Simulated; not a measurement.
# C2H5AlMg at 3 levels of theory: results, times and hardware

C2H5AlMg has 9 atoms, and is taken here as neutral and with spin multiplicity 1. A run at the CCSD(T)/def2-TZVP level (161 basis functions) took 42 s, on 2 threads of an Arm Neoverse V1. Every run below took under a minute.

Neighbour distances include: Mg–Al 2.91 Å, Al–C 2.03 Å, Mg–C 2.30 to 2.52 Å, C–C 1.23 Å. Single points, run with an electronic-structure code. Hardware for each run: 2 threads of an Arm Neoverse V1.
- PBE0 (def2-TZVPD, 197 functions; also forces): 6.6 s; energy −521.37470 hartree, HOMO–LUMO gap 6.74 eV, dipole 2.22 D
- CCSD(T) (def2-TZVP, 161 functions; 8 frozen orbitals): 42 s; energy −520.81998 hartree, correlation energy −0.65989 hartree

No ratio is drawn from the two times, since the runs differ in settings.

Another geometry was used too. Neighbour distances include: Mg–Al 2.67 Å, Al–C 2.03 Å, Mg–C 2.37 to 2.65 Å, C–C 1.22 Å. Single point, computed with an electronic-structure code. Settings: def2-SVP (89 functions); no search from other starts. r²SCAN-D4 took 2.1 s on 2 threads of an Arm Neoverse V1. Result: energy −521.33537 hartree.

The CCSD(T)/def2-TZVP run was launched with `dft run input.yaml --threads 2 --pin off --max-ram 4350MiB --events-out events.jsonl --progress --plain --runs-dir runs`.

Times are wall-clock times, each measured once on a shared host, where other jobs can slow it. The program was a development build of December 2026, and later builds may differ in speed. Unless noted, its times include a search for a lower state from other starts. Results belong to these settings; their convergence is not shown here.
